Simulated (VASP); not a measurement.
# The cost of calculations on LaTeI

The system is a slab of composition LaTeI. A run at the r²SCAN level (3 atoms, 9×9×1 k mesh) needed 11 min in VASP, with 1 MPI rank on an Intel Xeon (Emerald Rapids).

Cell: 3 atoms, edges of 4.620, 4.620 and 32.000 Å, angles of 90°, 90° and 120°. Single points with forces and stress, run with VASP 6.6.1. Settings: a 9×9×1 k mesh; no spin polarisation. Each one ran with 1 MPI rank on an Intel Xeon (Emerald Rapids).

| Method | Basis | Gap (eV) | Largest force (eV/Å) | Wall time | Notes |
| --- | --- | --- | --- | --- | --- |
| PBE-D3(BJ) | PAW (I, La, Te), 400 eV | 2.45 | 0.006 | 3.0 min |  |
| PBEsol | PAW (I, La, Te), 400 eV | 2.40 | 0.179 | 2.9 min |  |
| r²SCAN | PAW (I, La, Te), 440 eV | 2.81 | 0.082 | 11 min | also fields on a grid |

No ratio to PBE-D3(BJ) is drawn for r²SCAN, since the runs differ in settings. The time of r²SCAN includes a first step with PBE, which took 2.8 min.

Each step of the r²SCAN run was launched with `mpirun -np 1 vasp_std > vasp.out`.

Each time is the wall time of a single run on a shared host, where other jobs can slow it. Gaps lie between the cell's highest filled and lowest empty level on the k mesh. Results belong to these settings; their convergence is not shown here.
